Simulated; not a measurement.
# The cost of calculations on CHOS

CHOS has 4 atoms, and is taken here with a charge of −1 and with spin multiplicity 1. A run at the CCSD(T)/def2-TZVPPD level (145 basis functions) took 8.0 s, on 2 threads of an Arm Neoverse V1. Every run below took under ten seconds.

Neighbour distances: S–O 1.50 Å, C–S 1.60 Å, C–H 1.11 Å. Single points, computed with an electronic-structure code. Settings: def2-TZVPPD (145 functions). Each one ran with 2 threads of an Arm Neoverse V1.

| Method | Energy (hartree) | Correlation energy (hartree) | HOMO–LUMO gap (eV) | Wall time | Notes |
| --- | --- | --- | --- | --- | --- |
| PBE-D4 | −511.85999 | – | – | 1.2 s |  |
| r²SCAN-D4 | −512.06055 | – | – | 2.9 s |  |
| B3LYP-D4 | −512.16815 | – | – | 1.9 s |  |
| PBE0-D4 | −511.87793 | – | 4.78 | 1.7 s |  |
| ωB97M-V | −512.08749 | – | – | 5.5 s |  |
| CCSD(T) | −511.45848 | −0.63623 | – | 8.0 s | 7 frozen orbitals |

At the same numerical settings on the same kind of machine, r²SCAN-D4 took about 2.4 times as long as PBE-D4, ωB97M-V about 4.6 times and CCSD(T) about 6.7 times.

The CCSD(T) run was launched with `dft run in.yaml --threads 2 --pin off --events-out ev --progress --plain --max-ram 4352MiB`.

Each time is the wall time of a single run on a host shared with other jobs, which makes it rough. The program was a development build of December 2026, and later builds may differ in speed. Unless noted, its times include a search for a lower state from other starts. Results belong to these settings; their convergence is not shown here.
